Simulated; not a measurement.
# How long does CCSD(T) take for C3H7NSe?

C3H7NSe (SMILES CNC(C)=[Se]) has 12 atoms, and is taken here as neutral and with spin multiplicity 1. A run at the CCSD(T)/def2-TZVPP level (270 basis functions) finished in 7.1 min, on 4 threads of an Arm Neoverse V2.

Neighbour distances include: C–Se 1.80 Å, C–N 1.33 to 1.44 Å, C–C 1.49 Å, N–H 1.01 Å. Single points, computed with an electronic-structure code. Each one ran with 4 threads of an Arm Neoverse V2.

| Method | Basis | Energy (hartree) | Correlation energy (hartree) | HOMO–LUMO gap (eV) | Dipole (D) | Wall time | Notes |
| --- | --- | --- | --- | --- | --- | --- | --- |
| BLYP-D4 | def2-TZVPP (270 functions) | −2574.87935 | – | 2.66 | – | 3.2 s |  |
| revPBE-D4 | def2-TZVPP (270 functions) | −2574.68347 | – | 2.71 | – | 3.2 s |  |
| B97M-V | def2-TZVPP (270 functions) | −2574.45633 | – | 3.19 | – | 13 s |  |
| r²SCAN-D4 | def2-TZVPP (270 functions) | −2574.79018 | – | 3.04 | 5.44 | 7.0 s | also forces |
| HSE06-D4 | def2-TZVPP (270 functions) | −2574.40985 | – | 3.88 | – | 4.9 s |  |
| LC-ωPBE | def2-TZVPP (270 functions) | −2574.45694 | – | 9.37 | – | 3.9 s |  |
| PBE0-D4 | def2-TZVPP (270 functions) | −2574.41727 | – | 4.66 | – | 4.5 s |  |
| PBE-QIDH | def2-TZVPP (270 functions) | −2574.06556 | – | – | – | 9.5 s | 13 frozen orbitals |
| MP2 | def2-QZVPP (527 functions) | −2573.42485 | −1.33832 | – | – | 43 s | 13 frozen orbitals |
| RPA@PBE | def2-TZVPP (270 functions) | −2573.55073 | −1.58110 | – | – | 10 s | 13 frozen orbitals |
| CCSD(T) | def2-TZVPP (270 functions) | −2573.09715 | −1.06603 | – | – | 7.1 min | 13 frozen orbitals |

On like hardware and at like settings, PBE-QIDH/def2-TZVPP took about 3.0 times as long as BLYP-D4/def2-TZVPP, RPA@PBE/def2-TZVPP about 3.1 times and CCSD(T)/def2-TZVPP about 130 times. No ratio to BLYP-D4/def2-TZVPP is drawn for r²SCAN-D4/def2-TZVPP or MP2/def2-QZVPP, since the runs differ in settings.

The CCSD(T)/def2-TZVPP run was launched with `dft run in.yaml --threads 4 --pin off --events-out ev --progress --plain --max-ram 10444MiB`.

Each time is the wall time of a single run on a shared host, where other jobs can slow it. The times of the program are those of a development build of December 2026. Unless noted, its times include a search for a lower state from other starts. The results hold for the settings shown, and need not be converged.
